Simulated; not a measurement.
# How long does RPA@HSE06 take for CH6F2Si2?

CH6F2Si2 has 11 atoms, and is taken here with a charge of +1 and with spin multiplicity 2. A run at the RPA@HSE06/6-31G level (65 basis functions) took 2.1 s, on 4 threads of an Arm Neoverse V1.

Neighbour distances include: Si–Si 2.34 Å, Si–F 1.60 Å, Si–C 1.85 Å, Si–H 1.49 Å. Single point, run with an electronic-structure code. Settings: 6-31G (65 functions); restricted open-shell; no search from other starts; scalar-relativistic. RPA@HSE06 (13 frozen orbitals) took 2.1 s on 4 threads of an Arm Neoverse V1. Result: energy −819.54293 hartree, correlation energy −0.66847 hartree.

Another geometry was used too. Neighbour distances include: Si–Si 2.28 Å, Si–F 1.55 to 1.61 Å, Si–C 1.84 Å, Si–H 1.49 to 1.57 Å. The geometry need not be a minimum. Single point with forces, run with an electronic-structure code. Settings: 6-31G (65 functions); unrestricted; no search from other starts. LDA took 0.80 s on 4 threads of an Arm Neoverse V1. Result: energy −815.94220 hartree.

The RPA@HSE06 run was launched with `dft run in.yaml --threads 4 --pin off --events-out ev --progress --plain --max-ram 10444MiB`.

Each time is the wall time of a single run on a host shared with other jobs, which makes it rough. The times of the program are those of a development build of December 2026. The results hold for the settings shown, and need not be converged.
